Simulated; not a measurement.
# The cost of calculations on InAlSbHO

InAlSbHO has 5 atoms, and is taken here as neutral and with spin multiplicity 3, which need not be its ground state. A run at the r²SCAN-D4/def2-SVP level (89 basis functions) needed 10 s, on 1 thread of an Arm Neoverse V1. Every run below took under a minute.

Neighbour distances include: In–Al 2.84 Å, Sb–O 2.16 Å, In–O 2.37 Å, Al–O 1.70 Å. Single points, run with an electronic-structure code. Settings: unrestricted. Each one ran with 1 thread of an Arm Neoverse V1.

| Method | Basis | Energy (hartree) | Wall time | Notes |
| --- | --- | --- | --- | --- |
| r²SCAN-D4 | def2-SVP (89 functions) | −748.61893 | 10 s | no search from other starts; core potential |
| HF | STO-3G (69 functions) | −12247.61385 | 35 s |  |

No cost ratio is given, since the runs differ in settings. ⟨S²⟩ of the unrestricted determinant reaches 2.25, against 2.00 for a pure spin state.

The r²SCAN-D4/def2-SVP run was launched with `dft run input.yaml --threads 1 --pin off --max-ram 2610MiB --events-out events.jsonl --progress --plain --runs-dir runs`.

Times are wall-clock times, each measured once on a shared host, where other jobs can slow it. The program was a development build of December 2026, and later builds may differ in speed. Unless noted, its times include a search for a lower state from other starts. Results belong to these settings; their convergence is not shown here.
